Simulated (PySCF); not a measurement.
# C7H8OSi: results and run times by method

C7H8OSi (SMILES [SiH3]OC1c2ccccc21) has 17 atoms, and is taken here as neutral and with spin multiplicity 1. A TDDFT calculation at the PBE0/def2-SVPD level (251 basis functions) finished in 59 s in PySCF, on 1 thread of an Arm Neoverse V2. Every run below took under five minutes.

Neighbour distances include: Si–O 1.62 Å, C–O 1.37 Å, C–C 1.36 to 1.49 Å, Si–H 1.45 to 1.47 Å. TDDFT calculations with polarisability, run with PySCF 2.14.0 (with in-house routines). Settings: density fitting. Hardware for each run: 1 thread of an Arm Neoverse V2.
- PBE (ANO-RCC-VDZP, 170 functions; 3 singlets and 5 triplets; Tamm–Dancoff): 1.8 min; lowest singlet excitation 4.92 eV, HOMO–LUMO gap 4.69 eV
- PBE0 (def2-SVPD, 251 functions; 6 singlets and 2 triplets): 59 s; lowest singlet excitation 5.31 eV, HOMO–LUMO gap 6.55 eV

No cost ratio is given, since the runs differ in settings.

Each time is the wall time of a single run on a host shared with other jobs, which makes it rough. Results belong to these settings; their convergence is not shown here.
